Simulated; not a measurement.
# C2H6NSbZn at 8 levels of theory: results, times and hardware

C2H6NSbZn has 11 atoms, and is taken here with a charge of +1 and with spin multiplicity 2. A run at the CCSD(T)/def2-TZVPP level (291 basis functions) finished in 53 s, on one NVIDIA H100 GPU and 2 threads of an AMD EPYC 7R13 (Zen 3). Every run below took under a minute.

Neighbour distances include: Zn–Sb 3.26 Å, C–Sb 2.21 to 2.26 Å, Zn–N 1.81 Å, Zn–C 1.90 Å. Single points, run with an electronic-structure code. Settings: unrestricted; core potential. Each one ran with one NVIDIA H100 GPU and 2 threads of an AMD EPYC 7R13 (Zen 3).

| Method | Basis | Energy (hartree) | Correlation energy (hartree) | Wall time | Notes |
| --- | --- | --- | --- | --- | --- |
| PBE-D4 | def2-TZVPP (291 functions) | −2153.54009 | – | 6.0 s |  |
| r²SCAN-D4 | def2-TZVPP (291 functions) | −2153.97714 | – | 8.1 s |  |
| B3LYP-D4 | def2-TZVPP (291 functions) | −2154.11731 | – | 15 s |  |
| PBE0-D4 | def2-TZVPP (291 functions) | −2153.57013 | – | 10 s |  |
| ωB97M-V | def2-TZVPP (291 functions) | −2153.76571 | – | 7.5 s |  |
| B2PLYP | def2-TZVPP (291 functions) | −2153.36008 | – | 11 s | 16 frozen orbitals |
| MP2 | def2-QZVPP (533 functions) | −2152.24363 | −1.69491 | 18 s | 16 frozen orbitals |
| CCSD(T) | def2-TZVPP (291 functions) | −2151.90517 | −1.40652 | 53 s | 16 frozen orbitals |

No ratio to PBE-D4/def2-TZVPP is drawn for the higher levels, because of different settings or searches for a lower state.

The CCSD(T)/def2-TZVPP run was launched with `dft run in.yaml --threads 2 --pin off --events-out ev --progress --plain --max-ram 32768MiB --backend cuda --devices 0, --max-vram 18GiB`.

Times are wall-clock times, each measured once on a shared host, where other jobs can slow it. Other jobs may have used the GPU too. The times of the program are those of a development build of December 2026. Unless noted, its times include a search for a lower state from other starts. Results belong to these settings; their convergence is not shown here.
